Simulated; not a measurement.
# The cost of calculations on C2H8MgSn

C2H8MgSn (SMILES [CH3][Sn+]([CH3])[MgH2-]) has 12 atoms, and is taken here as neutral and with spin multiplicity 1. A run at the r²SCAN-D4/def2-SVP level (112 basis functions) took 2.6 s, on 2 threads of an Arm Neoverse V1.

Neighbour distances: Mg–Sn 2.82 Å, Sn–C 2.28 Å, Mg–H 1.56 to 1.76 Å, C–H 1.09 to 1.10 Å. Single points, run with an electronic-structure code. Each run used 2 threads of an Arm Neoverse V1.

| Method | Basis | Energy (hartree) | Wall time | Notes |
| --- | --- | --- | --- | --- |
| r²SCAN-D4 | def2-SVP (112 functions) | −495.22749 | 2.6 s | no search from other starts; core potential |
| HF | STO-3G (54 functions) | −6239.82081 | 0.48 s |  |

No cost ratio is given, since the runs differ in settings.

The r²SCAN-D4/def2-SVP run was launched with `dft run input.yaml --threads 2 --pin off --max-ram 4350MiB --events-out events.jsonl --progress --plain --runs-dir runs`.

Times are wall-clock times, each measured once on a host shared with other jobs, which makes it rough. The program was a development build of December 2026, and later builds may differ in speed. Unless noted, its times include a search for a lower state from other starts. The results hold for the settings shown, and need not be converged.
